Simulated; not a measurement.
# The cost of calculations on RuAl3

RuAl3 has 4 atoms, and is taken here as neutral and with spin multiplicity 2. A run at the RPA@PBE/def2-TZVP level (151 basis functions) needed 4.5 s, on 4 threads of an Arm Neoverse V1, building on an earlier run.

Neighbour distances: Ru–Al 2.28 Å. Single points, computed with an electronic-structure code. Settings: def2-TZVP (151 functions); unrestricted; no search from other starts; core potential; started from an earlier run. Each one ran with 4 threads of an Arm Neoverse V1.

| Method | Energy (hartree) | Correlation energy (hartree) | Dipole (D) | Wall time | Notes |
| --- | --- | --- | --- | --- | --- |
| BLYP-D4 | −822.26122 | – | – | 3.3 s |  |
| PBE-D4 | −821.88909 | – | – | 3.1 s |  |
| B97M-V | −822.02953 | – | – | 13 s |  |
| r²SCAN-D4 | −822.19303 | – | 0.26 | 10 s | also forces |
| HSE06-D4 | −821.86073 | – | – | 4.8 s |  |
| LC-ωPBE | −821.91388 | – | – | 11 s |  |
| PBE0-D4 | −821.87740 | – | – | 4.8 s |  |
| PBE-QIDH | −821.48572 | – | – | 20 s | 15 frozen orbitals |
| MP2 | −820.50661 | −0.67951 | – | 3.1 s | 15 frozen orbitals |
| RPA@PBE | −820.83511 | −1.09692 | – | 4.5 s | 15 frozen orbitals |

No ratio to PBE-D4 is drawn for the higher levels, because of different settings or a start from an earlier run. ⟨S²⟩ of the unrestricted determinant reaches 2.74, against 0.75 for a pure spin state.

The RPA@PBE run was launched with `dft run in.yaml --threads 4 --pin off --events-out ev --progress --plain --max-ram 3916MiB`.

Each time is the wall time of a single run on a shared host, where other jobs can slow it. The program was a development build of December 2026, and later builds may differ in speed. Results belong to these settings; their convergence is not shown here.
